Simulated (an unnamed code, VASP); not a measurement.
# How long does HSE06 take for NaCdCl3?

The system is a crystal of composition NaCdCl3. A run at the HSE06 level (5 atoms, 2×2×2 k mesh) needed 5.8 s in the unnamed code, on 4 threads of an Arm Neoverse V1.

Cell: 5 atoms, space group Pm-3m, edges of 5.167 Å, angles of 90°, 27.59 Å³ per atom. Single points with forces and stress, computed with the unnamed code. Settings: no spin polarisation.
- PBE (plane waves to 420 eV with PAW; 4×4×4 mesh): 0.76 s on 4 threads of an Arm Neoverse V1; gap 1.89 eV, pressure 1.0 GPa
- r²SCAN (plane waves to 500 eV with PAW; 4×4×4 mesh): 3.4 s on 2 threads of an Arm Neoverse V2; gap 2.60 eV, pressure 0.0 GPa
- HSE06 (plane waves to 420 eV with PAW; 2×2×2 mesh; also fields on a grid): 5.8 s on 4 threads of an Arm Neoverse V1; gap 3.26 eV, pressure 0.5 GPa

No ratio to PBE is drawn for r²SCAN or HSE06, since the runs differ in hardware or settings.

Starting cell: 5 atoms, space group Pm-3m, edges of 5.145 Å, angles of 90°, 27.24 Å³ per atom. Relaxation of cell and atoms, run with VASP 6.6.1. Settings: plane waves to 550 eV with PAW (Cd, Cl, Na_pv); a 6×6×6 k mesh; no spin polarisation. Result: relaxed volume 27.72 Å³/atom, gap 2.57 eV.

The HSE06 run was launched with `dft run input.yaml --threads 4 --pin off --max-ram 4608MiB --backend cpu --events-out ev --progress --plain --runs-dir out`.

Each time is the wall time of a single run on a host shared with other jobs, which makes it rough. The times of the unnamed code are those of a development build of December 2026. Gaps are read on the k mesh, which can miss the band edges. The results hold for the settings shown, and need not be converged.
